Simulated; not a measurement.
# How long does CCSD(T) take for Li3N?

Li3N has 4 atoms, and is taken here as neutral and with spin multiplicity 3, which need not be its ground state. A run at the CCSD(T)/def2-TZVPP level (88 basis functions) took 2.1 s, on 4 threads of an Arm Neoverse V1, building on an earlier run.

Neighbour distances: Li–N 1.81 Å, Li–Li 3.14 Å. Single points, run with an electronic-structure code. Settings: unrestricted; no search from other starts. Each one ran with 4 threads of an Arm Neoverse V1.

| Method | Basis | Energy (hartree) | Correlation energy (hartree) | Wall time | Notes |
| --- | --- | --- | --- | --- | --- |
| LDA | def2-TZVP (73 functions) | −76.42275 | – | 0.45 s | started from an earlier run |
| PBE-D4 | def2-TZVP (73 functions) | −77.14903 | – | 0.70 s | started from an earlier run |
| r²SCAN-D4 | def2-TZVP (73 functions) | −77.23530 | – | 2.5 s | started from an earlier run |
| HF | STO-3G (20 functions) | −75.75211 | – | 0.10 s |  |
| B3LYP-D4 | def2-TZVP (73 functions) | −77.30911 | – | 0.75 s | started from an earlier run |
| LC-ωPBE | def2-TZVP (73 functions) | −77.18585 | – | 1.6 s | started from an earlier run |
| ωB97X-V | def2-TZVP (73 functions) | −77.23180 | – | 6.0 s | started from an earlier run |
| PBE-QIDH | def2-TZVP (73 functions) | −77.14936 | – | 0.91 s | 1 frozen orbital; started from an earlier run |
| MP2 | def2-TZVP (73 functions) | −77.07994 | −0.29662 | 0.25 s | 1 frozen orbital; started from an earlier run |
| RPA@PBE | def2-TZVP (73 functions) | −77.31880 | −0.55648 | 0.90 s | 1 frozen orbital; started from an earlier run |
| CCSD(T) | def2-TZVPP (88 functions) | −77.11923 | −0.33520 | 2.1 s | 1 frozen orbital; started from an earlier run |

No ratio to PBE-D4/def2-TZVP is drawn for the higher levels, because of different settings or a start from an earlier run.

The CCSD(T)/def2-TZVPP run was launched with `dft run in.yaml --threads 4 --pin off --events-out ev --progress --plain --max-ram 3916MiB`.

Each time is the wall time of a single run on a host shared with other jobs, which makes it rough. The times of the program are those of a development build of December 2026. Results belong to these settings; their convergence is not shown here.
